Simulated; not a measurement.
# Timings for CH7NOSSi: LDA, CCSD(T) and more

CH7NOSSi (SMILES NC(O)[SiH2]S) has 12 atoms, and is taken here as neutral and with spin multiplicity 1. A run at the CCSD(T)/def2-TZVPP level (275 basis functions) took 2.8 min, on 4 threads of an Arm Neoverse V2. Every run below took under five minutes.

Neighbour distances include: Si–S 2.14 Å, Si–C 1.91 Å, C–O 1.42 Å, C–N 1.44 Å. Single points, computed with an electronic-structure code. Each one ran with 4 threads of an Arm Neoverse V2.

| Method | Basis | Energy (hartree) | Correlation energy (hartree) | HOMO–LUMO gap (eV) | Dipole (D) | Wall time | Notes |
| --- | --- | --- | --- | --- | --- | --- | --- |
| LDA | def2-TZVPP (275 functions) | −856.18900 | – | 5.02 | – | 1.4 s |  |
| revPBE-D4 | def2-TZVPP (275 functions) | −859.93674 | – | 5.19 | – | 2.2 s |  |
| B97M-V | def2-TZVPP (275 functions) | −859.88567 | – | 5.76 | – | 10 s |  |
| r²SCAN-D4 | def2-TZVPP (275 functions) | −859.95136 | – | 5.84 | 1.90 | 5.0 s | also forces |
| BHLYP-D4 | def2-TZVPP (275 functions) | −860.00707 | – | 9.39 | – | 3.3 s |  |
| HSE06-D4 | def2-TZVPP (275 functions) | −859.62763 | – | 6.55 | – | 3.3 s |  |
| PBE0-D4 | def2-TZVPP (275 functions) | −859.65094 | – | 7.33 | – | 3.3 s |  |
| B2PLYP | def2-TZVPP (275 functions) | −859.71471 | – | – | – | 5.5 s | 13 frozen orbitals |
| MP2 | def2-QZVPP (521 functions) | −858.86501 | −1.00385 | – | – | 22 s | 13 frozen orbitals |
| RPA@PBE | def2-TZVPP (275 functions) | −859.30678 | −1.53819 | – | – | 5.5 s | 13 frozen orbitals |
| CCSD(T) | def2-TZVPP (275 functions) | −858.85489 | −1.02202 | – | – | 2.8 min | 13 frozen orbitals |

On like hardware and at like settings, B2PLYP/def2-TZVPP took about 3.8 times as long as LDA/def2-TZVPP, RPA@PBE/def2-TZVPP about 3.8 times and CCSD(T)/def2-TZVPP about 120 times. No ratio to LDA/def2-TZVPP is drawn for r²SCAN-D4/def2-TZVPP or MP2/def2-QZVPP, since the runs differ in settings.

The CCSD(T)/def2-TZVPP run was launched with `dft run in.yaml --threads 4 --pin off --events-out ev --progress --plain --max-ram 10444MiB`.

Times are wall-clock times, each measured once on a shared host, where other jobs can slow it. The times of the program are those of a development build of December 2026. Unless noted, its times include a search for a lower state from other starts. Results belong to these settings; their convergence is not shown here.
